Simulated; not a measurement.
# Timings for C3H9NSi2: r²SCAN, CCSD(T) and more

C3H9NSi2 (SMILES C[SiH2]C([SiH3])C#N) has 15 atoms, and is taken here as neutral and with spin multiplicity 1. A run at the CCSD(T)/def2-SVP level (137 basis functions) took 40 s, on 2 threads of an AMD EPYC 7R43 (Zen 3).

Neighbour distances include: Si–C 1.88 to 1.92 Å, C–N 1.16 Å, C–C 1.45 Å, Si–H 1.49 Å. Single points, computed with an electronic-structure code. Each run used 2 threads of an AMD EPYC 7R43 (Zen 3).

| Method | Basis | Energy (hartree) | Correlation energy (hartree) | Wall time | Notes |
| --- | --- | --- | --- | --- | --- |
| MP2 | def2-TZVPP (334 functions) | −752.19413 | −0.94041 | 22 s | 14 frozen orbitals |
| CCSD(T) | def2-SVP (137 functions) | −751.71655 | −0.86386 | 40 s | 14 frozen orbitals |

No ratio is drawn from the two times, since the runs differ in settings.

Another geometry was used too. Neighbour distances include: Si–C 1.90 to 1.92 Å, C–N 1.15 Å, C–C 1.42 Å, Si–H 1.46 to 1.47 Å. Single point, computed with an electronic-structure code. Settings: def2-SVP (137 functions); no search from other starts. r²SCAN-D4 took 4.8 s on 2 threads of an AMD EPYC 7R43 (Zen 3). Result: energy −752.99112 hartree, HOMO–LUMO gap 7.25 eV.

The CCSD(T)/def2-SVP run was launched with `dft run input.yaml --threads 2 --pin off --max-ram 5220MiB --events-out events.jsonl --progress --plain --runs-dir runs`.

Times are wall-clock times, each measured once on a shared host, where other jobs can slow it. The program was a development build of December 2026, and later builds may differ in speed. Unless noted, its times include a search for a lower state from other starts. The results hold for the settings shown, and need not be converged.
